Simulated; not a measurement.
# C4Sc at 4 levels of theory: results, times and hardware

C4Sc has 5 atoms, and is taken here with a charge of +1 and with spin multiplicity 1. A run at the CCSD(T)/def2-TZVPP level (188 basis functions) finished in 18 s, on 4 threads of an Intel Xeon 6975P-C (Granite Rapids), building on an earlier run.

Neighbour distances: Sc–C 2.17 to 2.25 Å, C–C 1.27 to 1.38 Å. Single points, computed with an electronic-structure code. Settings: no search from other starts. Each one ran with 4 threads of an Intel Xeon 6975P-C (Granite Rapids).
- PBE-D4 (def2-TZVP, 169 functions; started from an earlier run): 1.1 s; energy −912.33797 hartree, HOMO–LUMO gap 2.57 eV
- r²SCAN-D4 (def2-TZVP, 169 functions; started from an earlier run): 1.7 s; energy −912.61979 hartree, HOMO–LUMO gap 2.96 eV
- PBE0-D4 (def2-TZVP, 169 functions): 1.3 s; energy −912.35475 hartree, HOMO–LUMO gap 4.60 eV
- CCSD(T) (def2-TZVPP, 188 functions; 9 frozen orbitals; started from an earlier run): 18 s; energy −911.78166 hartree, correlation energy −0.92766 hartree

No ratio to PBE-D4/def2-TZVP is drawn for r²SCAN-D4/def2-TZVP, PBE0-D4/def2-TZVP or CCSD(T)/def2-TZVPP, because of different settings or a start from an earlier run.

The CCSD(T)/def2-TZVPP run was launched with `dft run in.yaml --threads 4 --pin off --events-out ev --progress --plain --max-ram 8704MiB`.

Times are wall-clock times, each measured once on a host shared with other jobs, which makes it rough. The times of the program are those of a development build of December 2026. Results belong to these settings; their convergence is not shown here.
